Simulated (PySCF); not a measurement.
# C8H11N: results and run times by method

C8H11N has 20 atoms, and is taken here as neutral and with spin multiplicity 1. A run at the ωB97X-D3(BJ)/ma-def2-SVP level (217 basis functions) needed 19 s in PySCF, on 1 thread of an Intel Xeon Platinum 8488C (Sapphire Rapids). Every run below took under five minutes.

Neighbour distances: C–N 1.33 Å, C–C 1.37 to 1.49 Å, N–H 1.01 to 1.02 Å, C–H 1.09 to 1.10 Å. Single points, run with PySCF 2.14.0 (with in-house routines). Settings: density fitting. Hardware for each run: 1 thread of an Intel Xeon Platinum 8488C (Sapphire Rapids).

| Method | Basis | Energy (hartree) | HOMO–LUMO gap (eV) | Dipole (D) | Wall time |
| --- | --- | --- | --- | --- | --- |
| TPSS-D3(BJ) | def2-SVPD (268 functions) | −366.08471 | 3.94 | 2.18 | 64 s |
| HF | ma-def2-SVP (217 functions) | −363.54270 | 8.92 | 1.93 | 5.5 s |
| ωB97X-D3(BJ) | ma-def2-SVP (217 functions) | −366.16652 | 8.95 | 2.01 | 19 s |

At the same numerical settings on the same kind of machine, ωB97X-D3(BJ)/ma-def2-SVP took about 3.5 times as long as HF/ma-def2-SVP.

Times are wall-clock times, each measured once on a shared host, where other jobs can slow it. Results belong to these settings; their convergence is not shown here.
